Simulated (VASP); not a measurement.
Ta3Sn5O14 at 2 levels of theory: results, times and hardware

The system is a supercell of composition Ta3Sn5O14 with a charge of −1 per cell. A run at the r²SCAN level (22 atoms, 3×3×3 k mesh) needed 14 min in VASP, with 1 MPI rank on an Intel Xeon 6975P-C (Granite Rapids).

Cell: 22 atoms, edges of 7.403 Å, angles of 60°, 13.04 Å³ per atom. Single points with forces, stress and field gradients, computed with VASP 6.6.1. Settings: plane waves to 520 eV with PAW (O, Sn_d, Ta_pv); a 3×3×3 k mesh; no spin polarisation. Each one ran with 1 MPI rank on an Intel Xeon 6975P-C (Granite Rapids).

Method  Largest force (eV/Å)  Wall time
PBE     1.797                 6.7 min
r²SCAN  1.879                 14 min

No cost ratio is given, since the runs differ in settings. The forces show that the atoms are well away from equilibrium. The time of r²SCAN includes a first step with PBE, which took 3.6 min. A busy host probably lengthened the run of PBE.

Each step of the r²SCAN run was launched with:
    mpirun -np 1 vasp_std > vasp.out

Each time is the wall time of a single run on a host shared with other jobs, which makes it rough. Results belong to these settings; their convergence is not shown here.
